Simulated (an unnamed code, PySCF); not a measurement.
# How long does PBE0 take for C3H2ClN3?

C3H2ClN3 (SMILES Clc1ccnnn1) has 9 atoms, and is taken here as neutral and with spin multiplicity 1. An NMR calculation at the PBE0/pcSseg-1 level (136 basis functions) finished in 14 s in PySCF, on 1 thread of an Arm Neoverse V1.

Neighbour distances include: C–Cl 1.71 Å, N–N 1.28 to 1.29 Å, C–N 1.33 Å, C–C 1.39 Å. Single points, run with the unnamed code. Each one ran with 2 threads of an AMD EPYC 7R43 (Zen 3).
- r²SCAN-D4 (def2-SVP, 112 functions; no search from other starts): energy −739.35775 hartree
- HF (STO-3G, 41 functions): energy −729.07121 hartree

Another geometry was used too. Neighbour distances include: C–Cl 1.71 Å, N–N 1.28 to 1.29 Å, C–N 1.32 to 1.33 Å, C–C 1.39 Å. NMR calculation with field gradients and fields on a grid, run with PySCF 2.14.0 (with in-house routines). Settings: pcSseg-1 (136 functions); density fitting. PBE0 took 14 s on 1 thread of an Arm Neoverse V1. Result: mean C shielding 37.2 ppm, mean H shielding 23.53 ppm, HOMO–LUMO gap 5.24 eV.

The r²SCAN-D4/def2-SVP run was launched with `dft run input.yaml --threads 2 --pin off --max-ram 4350MiB --events-out events.jsonl --progress --plain --runs-dir runs`.

Each time is the wall time of a single run on a host shared with other jobs, which makes it rough. The results hold for the settings shown, and need not be converged.
